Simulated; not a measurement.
TiH2S2Cl2 at 2 levels of theory: results, times and hardware

TiH2S2Cl2 has 7 atoms, and is taken here with a charge of +1 and with spin multiplicity 2. A run at the PBE0/def2-TZVPD level (250 basis functions) needed 52 s, on 2 threads of an Intel Xeon 6975P-C (Granite Rapids). Every run below took under a minute.

Neighbour distances: Ti–Cl 2.16 to 2.17 Å, Ti–S 2.24 to 2.25 Å, S–H 1.36 Å. Single point, run with an electronic-structure code. Settings: def2-TZVPD (250 functions); unrestricted. PBE0 took 52 s on 2 threads of an Intel Xeon 6975P-C (Granite Rapids). Result: energy −2566.58084 hartree.

Another geometry was used too. Neighbour distances: Ti–Cl 2.17 to 2.18 Å, Ti–S 2.25 to 2.26 Å, S–H 1.35 Å. Single point with forces, run with an electronic-structure code. Settings: cc-pVTZ-DK (232 functions); unrestricted. LDA took 12 s on 4 threads of an Arm Neoverse V1. Result: energy −2568.95646 hartree.

The PBE0/def2-TZVPD run was launched with:
    dft run input.yaml --threads 2 --pin off --max-ram 5220MiB --events-out events.jsonl --progress --plain --runs-dir runs

Times are wall-clock times, each measured once on a shared host, where other jobs can slow it. The times of the program are those of a development build of December 2026. Unless noted, its times include a search for a lower state from other starts. The results hold for the settings shown, and need not be converged.
